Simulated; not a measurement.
# Timings for C5H5BF3N: HF and r²SCAN

C5H5BF3N (SMILES Bc1ccn(C(F)(F)F)c1) has 15 atoms, and is taken here as neutral and with spin multiplicity 1. A run at the r²SCAN-D4/def2-SVP level (165 basis functions) took 6.9 s, on 2 threads of an Intel Xeon at 2.5 GHz (Skylake/Cascade Lake). Every run below took under ten seconds.

Neighbour distances include: C–F 1.34 to 1.35 Å, C–N 1.37 to 1.40 Å, C–C 1.35 to 1.43 Å, B–C 1.53 Å. Single points, computed with an electronic-structure code. Each run used 2 threads of an Intel Xeon at 2.5 GHz (Skylake/Cascade Lake).
- r²SCAN-D4 (def2-SVP, 165 functions; no search from other starts): 6.9 s; energy −571.94698 hartree, HOMO–LUMO gap 4.00 eV
- HF (STO-3G, 55 functions): 1.3 s; energy −562.14754 hartree

No cost ratio is given, since the runs differ in settings.

The r²SCAN-D4/def2-SVP run was launched with `dft run input.yaml --threads 2 --pin off --max-ram 5220MiB --events-out events.jsonl --progress --plain --runs-dir runs`.

Each time is the wall time of a single run on a shared host, where other jobs can slow it. The times of the program are those of a development build of December 2026. Unless noted, its times include a search for a lower state from other starts. The results hold for the settings shown, and need not be converged.
